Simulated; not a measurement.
# The cost of calculations on C12H10O2S

C12H10O2S has 25 atoms, and is taken here with a charge of −1 and with spin multiplicity 2. A run at the PBE0-D4/def2-SVP level (264 basis functions) needed 24 s, on 4 threads of an Arm Neoverse V1. Every run below took under five minutes.

Neighbour distances: S–O 1.47 Å, C–S 1.80 Å, C–C 1.40 Å, C–H 1.09 Å. Single points, run with an electronic-structure code. Settings: unrestricted; no search from other starts. Each run used 4 threads of an Arm Neoverse V1.
- PBE-D4 (def2-SVP, 264 functions; started from an earlier run): 13 s; energy −1010.43611 hartree
- B97M-V (cc-pVDZ, 264 functions): 74 s; energy −1011.81688 hartree
- PBE0-D4 (def2-SVP, 264 functions): 24 s; energy −1010.49339 hartree

No ratio to PBE-D4/def2-SVP is drawn for B97M-V/cc-pVDZ or PBE0-D4/def2-SVP, since the runs differ in settings. The highest filled level lies above zero in at least one run, where the extra charge is then held only by the finite basis.

The PBE0-D4/def2-SVP run was launched with `dft run in.yaml --threads 4 --pin off --events-out ev --progress --plain --max-ram 6963MiB`.

Each time is the wall time of a single run on a host shared with other jobs, which makes it rough. The program was a development build of December 2026, and later builds may differ in speed. The results hold for the settings shown, and need not be converged.
